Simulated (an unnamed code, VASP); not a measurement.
# The cost of calculations on TiSe

The system is a crystal of composition TiSe. A run at the HSE06 level (2 atoms, 4×4×4 k mesh) finished in 2.1 min in the unnamed code, on 2 threads of an Arm Neoverse V1.

Cell: 2 atoms, space group F-43m, edges of 4.388 Å, angles of 60°, 29.88 Å³ per atom. Single points with forces and stress, run with the unnamed code. Settings: no spin polarisation.
- PBE (plane waves to 420 eV with PAW; 8×8×8 mesh): 1.7 s on 1 thread of an Intel Xeon at 2.3 GHz; no gap, pressure −9.9 GPa
- r²SCAN (plane waves to 500 eV with PAW; 4×4×4 mesh; also DOS and fields on a grid): 4.4 s on 2 threads of an Arm Neoverse V1; no gap, pressure −11.1 GPa
- HSE06 (plane waves to 420 eV with PAW; 4×4×4 mesh; also bands on a path): 2.1 min on 2 threads of an Arm Neoverse V1; no gap, pressure −11.8 GPa
- PBE0 (plane waves to 420 eV with PAW; 4×4×4 mesh; also DOS): 32 s on 2 threads of an Arm Neoverse V1; no gap, pressure −12.0 GPa

No ratio to PBE is drawn for r²SCAN, HSE06 or PBE0, since the runs differ in hardware and settings.

The starting cell is the same as above. Relaxations of cell and atoms, run with VASP 6.6.1. Settings: no spin polarisation.
- r²SCAN (plane waves to 600 eV with PAW (Se, Ti_sv); 8×8×8 mesh): relaxed volume 23.48 Å³/atom, no gap
- HSE06 (plane waves to 500 eV with PAW (Se, Ti_sv); 4×4×4 mesh): relaxed volume 23.13 Å³/atom, no gap

The HSE06 (unnamed code) run was launched with `dft run input.yaml --threads 2 --pin off --max-ram 5632MiB --backend cpu --events-out ev --progress --plain --runs-dir out`.

Times are wall-clock times, each measured once on a host shared with other jobs, which makes it rough. The unnamed code was a development build of December 2026, and later builds may differ in speed. The results hold for the settings shown, and need not be converged.
